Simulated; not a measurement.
# CH4AlCl at 2 levels of theory: results, times and hardware

CH4AlCl has 7 atoms, and is taken here as neutral and with spin multiplicity 1. A run at the r²SCAN-D4/def2-SVP level (70 basis functions) finished in 2.7 s, on 2 threads of an Intel Xeon at 2.5 GHz (Skylake/Cascade Lake). Every run below took under ten seconds.

Neighbour distances include: Al–Cl 2.34 Å, Al–C 1.88 Å, Cl–H 1.29 Å, Al–H 1.60 Å. Single points, run with an electronic-structure code. Each run used 2 threads of an Intel Xeon at 2.5 GHz (Skylake/Cascade Lake).

| Method | Basis | Energy (hartree) | Wall time | Notes |
| --- | --- | --- | --- | --- |
| r²SCAN-D4 | def2-SVP (70 functions) | −742.67613 | 2.7 s | no search from other starts |
| HF | STO-3G (27 functions) | −733.09797 | 0.55 s |  |

No cost ratio is given, since the runs differ in settings.

The r²SCAN-D4/def2-SVP run was launched with `dft run input.yaml --threads 2 --pin off --max-ram 4350MiB --events-out events.jsonl --progress --plain --runs-dir runs`.

Times are wall-clock times, each measured once on a host shared with other jobs, which makes it rough. The times of the program are those of a development build of December 2026. Unless noted, its times include a search for a lower state from other starts. The results hold for the settings shown, and need not be converged.
